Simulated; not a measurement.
# Zr3TiB4: results and run times by method

The system is a crystal of composition Zr3TiB4. A run at the r²SCAN level (8 atoms, 10×10×10 k mesh) needed 26 s, on 1 thread of an Intel Xeon 6975P-C (Granite Rapids). Every run below took under five minutes.

Cell: 8 atoms, space group I4/mmm, edges of 5.899 Å, angles of 131.7°, 131.7° and 70.7°, 14.01 Å³ per atom. Single points with forces and stress, run with an electronic-structure code. Settings: a 10×10×10 k mesh; no spin polarisation. Each run used 1 thread of an Intel Xeon 6975P-C (Granite Rapids).

| Method | Basis | Gap (eV) | Pressure (GPa) | Largest force (eV/Å) | Wall time | Notes |
| --- | --- | --- | --- | --- | --- | --- |
| PBE | PAW, 420 eV | none | 0.0 | 0.000 | 77 s | also bands on a path, DOS, Bader charges and populations |
| r²SCAN | PAW, 500 eV | none | 0.6 | 0.050 | 26 s |  |

No cost ratio is given, since the runs differ in settings.

The r²SCAN run was launched with `dft run input.yaml --threads 1 --pin off --max-ram 2560MiB --backend cpu --events-out ev --progress --plain --runs-dir out`.

Each time is the wall time of a single run on a shared host, where other jobs can slow it. The program was a development build of December 2026, and later builds may differ in speed. The results hold for the settings shown, and need not be converged.
